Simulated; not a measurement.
# The cost of calculations on Mg32PSe31

The system is a supercell of composition Mg32PSe31. A run at the HSE06 level (64 atoms, 1×1×1 shifted k mesh) needed 98 s, on one NVIDIA GB300 GPU and 8 threads of an Arm Neoverse V2.

Cell: 64 atoms, edges of 10.899 Å, angles of 90°, 20.23 Å³ per atom. Single point with forces, populations and analysis of states, computed with an electronic-structure code. Settings: plane waves to 420 eV with PAW; a 1×1×1 shifted k mesh; spin-polarised; symmetry off. HSE06 took 98 s on one NVIDIA GB300 GPU and 8 threads of an Arm Neoverse V2. Result: largest force 0.200 eV/Å.

At one k point in this cell, the results of HSE06 may be off.

Starting cell: 64 atoms, edges of 10.899 Å, angles of 90°, 20.23 Å³ per atom. Its atoms' positions may differ from those above. Relaxation of the atoms, computed with an electronic-structure code. Further output: populations. Settings: plane waves to 420 eV with PAW; a 1×1×1 shifted k mesh; spin-polarised; symmetry off. PBEsol took 11 s on one NVIDIA GB300 GPU and 8 threads of an Arm Neoverse V2. Result: gap 0.12 eV, net moment 1.00 μB.

The HSE06 run was launched with `dft run in.yaml --threads 8 --pin off --max-ram 118750MiB --runs-dir r --events-out ev --progress --plain --backend cuda --devices 0,`.

Times are wall-clock times, each measured once on a shared host, where other jobs can slow it. Other jobs may have used the GPU too. The program was a development build of December 2026, and later builds may differ in speed. With spin, its times can include a search for a lower state. Gaps lie between the cell's highest filled and lowest empty level on the k mesh. The results hold for the settings shown, and need not be converged.
